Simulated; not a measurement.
# Ga27P27H: results and run times by method

The system is a supercell of composition Ga27P27H with a charge of −1 per cell. A run at the HSE06 level (55 atoms, 1×1×1 shifted k mesh) needed 17 s, on one NVIDIA H100 GPU and 2 threads of an AMD EPYC 7R13 (Zen 3), building on an earlier run. Every run below took under a minute.

Cell: 55 atoms, edges of 11.565 Å, angles of 60°, 19.88 Å³ per atom. Single points with forces, run with an electronic-structure code. Settings: no spin polarisation. Hardware for each run: one NVIDIA H100 GPU and 2 threads of an AMD EPYC 7R13 (Zen 3).
- PBE (plane waves to 420 eV with PAW (an earlier set); 2×2×2 shifted mesh; started from an earlier run; also populations and analysis of states): 9.6 s; gap 0.78 eV, largest force 0.029 eV/Å
- r²SCAN (plane waves to 500 eV with PAW (an earlier set); 2×2×2 shifted mesh): 3.7 s; gap 0.97 eV, largest force 0.152 eV/Å
- HSE06 (plane waves to 420 eV with PAW (an earlier set); 1×1×1 shifted mesh; started from an earlier run; also populations and analysis of states): 17 s; largest force 0.369 eV/Å

No ratio to PBE is drawn for r²SCAN or HSE06, since the runs differ in settings. At one k point in this cell, the results of HSE06 may be off.

Each time is the wall time of a single run on a shared host, where other jobs can slow it. Other jobs may have used the GPU too. The program was a development build of December 2026, and later builds may differ in speed. Gaps lie between the cell's highest filled and lowest empty level on the k mesh. Results belong to these settings; their convergence is not shown here.
